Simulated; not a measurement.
The cost of calculations on C3H4FGeNO

C3H4FGeNO (SMILES Fc1n[c]([GeH3])co1) has 11 atoms, and is taken here as neutral and with spin multiplicity 1. A run at the CCSD(T)/def2-SVP level (136 basis functions) needed 73 s, on 2 threads of an Intel Xeon at 2.5 GHz (Skylake/Cascade Lake). Every run below took under five minutes.

Neighbour distances include: Ge–C 1.95 Å, C–F 1.30 Å, C–O 1.34 to 1.38 Å, C–N 1.28 to 1.40 Å. Single points, computed with an electronic-structure code. Each run used 2 threads of an Intel Xeon at 2.5 GHz (Skylake/Cascade Lake).

Method   Basis                       Energy (hartree)  Correlation energy (hartree)  Wall time  Notes
MP2      def2-TZVPP (290 functions)  −2421.54479       −1.39430                      28 s       15 frozen orbitals
CCSD(T)  def2-SVP (136 functions)    −2420.67943       −1.20233                      73 s       15 frozen orbitals

No ratio is drawn from the two times, since the runs differ in settings.

Another geometry was used too. Neighbour distances include: Ge–C 1.93 Å, C–F 1.31 Å, C–O 1.33 to 1.36 Å, C–N 1.28 to 1.38 Å. Single point, run with an electronic-structure code. Settings: def2-SVP (136 functions); no search from other starts. r²SCAN-D4 took 4.5 s on 2 threads of an Intel Xeon at 2.5 GHz (Skylake/Cascade Lake). Result: energy −2422.80817 hartree, HOMO–LUMO gap 5.38 eV.

The CCSD(T)/def2-SVP run was launched with:
    dft run input.yaml --threads 2 --pin off --max-ram 5220MiB --events-out events.jsonl --progress --plain --runs-dir runs

Each time is the wall time of a single run on a host shared with other jobs, which makes it rough. The times of the program are those of a development build of December 2026. Unless noted, its times include a search for a lower state from other starts. Results belong to these settings; their convergence is not shown here.
